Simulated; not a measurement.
# C2H7BFGa at 2 levels of theory: results, times and hardware

C2H7BFGa (SMILES B[CH2][Ga]([CH3])[F]) has 12 atoms, and is taken here as neutral and with spin multiplicity 3, which need not be its ground state. A run at the PBE0/def2-SVPD level (177 basis functions) needed 15 s, on 2 threads of an Intel Xeon 6975P-C (Granite Rapids). Every run below took under a minute.

Neighbour distances include: Ga–F 1.77 Å, Ga–C 1.96 to 2.01 Å, B–C 1.53 Å, C–H 1.10 Å. Single point, run with an electronic-structure code. Settings: def2-SVPD (177 functions); unrestricted. PBE0 took 15 s on 2 threads of an Intel Xeon 6975P-C (Granite Rapids). Result: energy −2128.96998 hartree.

Another geometry was used too. Neighbour distances include: Ga–F 1.77 Å, Ga–C 2.05 to 2.08 Å, B–C 1.54 Å, C–H 1.09 Å. Single point, run with an electronic-structure code. Settings: def2-SVP (123 functions); unrestricted; no search from other starts. r²SCAN-D4 took 4.2 s on 2 threads of an Intel Xeon 6975P-C (Granite Rapids). Result: energy −2129.32949 hartree.

The PBE0/def2-SVPD run was launched with `dft run input.yaml --threads 2 --pin off --max-ram 5220MiB --events-out events.jsonl --progress --plain --runs-dir runs`.

Each time is the wall time of a single run on a shared host, where other jobs can slow it. The times of the program are those of a development build of December 2026. Unless noted, its times include a search for a lower state from other starts. Results belong to these settings; their convergence is not shown here.
